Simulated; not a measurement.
# C56H44: results and run times by method

C56H44 (SMILES [H]C=Cc1ccc(C=Cc2ccc(C=Cc3ccc(C=Cc4ccc(C=Cc5ccc(C=Cc6ccc(C=Cc7ccccc7)cc6)cc5)cc4)cc3)cc2)cc1) has 100 atoms, and is taken here as neutral and with spin multiplicity 3, which need not be its ground state. A run at the PBE0-D4/def2-SVP level (1004 basis functions) needed 25 s, on one NVIDIA H100 GPU and 4 threads of an AMD EPYC 7R13 (Zen 3). Every run below took under a minute.

Neighbour distances: C–C 1.35 to 1.46 Å, C–H 1.09 to 1.10 Å. Single points, run with an electronic-structure code. Settings: def2-SVP (1004 functions); unrestricted; no search from other starts; density fitting. Hardware for each run: one NVIDIA H100 GPU and 4 threads of an AMD EPYC 7R13 (Zen 3).

| Method | Energy (hartree) | Wall time | Notes |
| --- | --- | --- | --- |
| PBE-D4 | −2156.18765 | 12 s | started from an earlier run |
| PBE0-D4 | −2156.36907 | 25 s |  |

No cost ratio is given, since the runs differ in settings.

The PBE0-D4 run was launched with `dft run in.yaml --threads 4 --pin off --events-out ev --progress --plain --max-ram 46080MiB --backend cuda --devices 0, --max-vram 37GiB`.

Times are wall-clock times, each measured once on a shared host, where other jobs can slow it. Other jobs may have used the GPU too. The program was a development build of December 2026, and later builds may differ in speed. Results belong to these settings; their convergence is not shown here.
